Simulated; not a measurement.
# C2HOS: results and run times by method

C2HOS has 5 atoms, and is taken here with a charge of +1 and with spin multiplicity 1. A run at the CCSD(T)/def2-TZVPP level (149 basis functions) finished in 8.0 s, on 2 threads of an Arm Neoverse V1.

Neighbour distances: C–S 1.47 Å, C–O 1.12 Å, C–H 1.11 Å. No bond of normal length joins CO and CHS, which come within 2.02 Å. Single points, run with an electronic-structure code. Settings: def2-TZVPP (149 functions). Hardware for each run: 2 threads of an Arm Neoverse V1.
- PBE-D4: 1.3 s; energy −549.58230 hartree
- r²SCAN-D4: 2.5 s; energy −549.80927 hartree
- B3LYP-D4: 1.6 s; energy −549.94673 hartree
- PBE0-D4: 1.6 s; energy −549.60500 hartree, HOMO–LUMO gap 6.12 eV
- ωB97M-V: 4.5 s; energy −549.86799 hartree
- CCSD(T) (8 frozen orbitals): 8.0 s; energy −549.17278 hartree, correlation energy −0.72164 hartree

With matching settings and hardware, r²SCAN-D4 took about 1.9 times as long as PBE-D4, ωB97M-V about 3.4 times and CCSD(T) about 6.1 times.

The CCSD(T) run was launched with `dft run in.yaml --threads 2 --pin off --events-out ev --progress --plain --max-ram 4352MiB`.

Each time is the wall time of a single run on a host shared with other jobs, which makes it rough. The times of the program are those of a development build of December 2026. Unless noted, its times include a search for a lower state from other starts. Results belong to these settings; their convergence is not shown here.
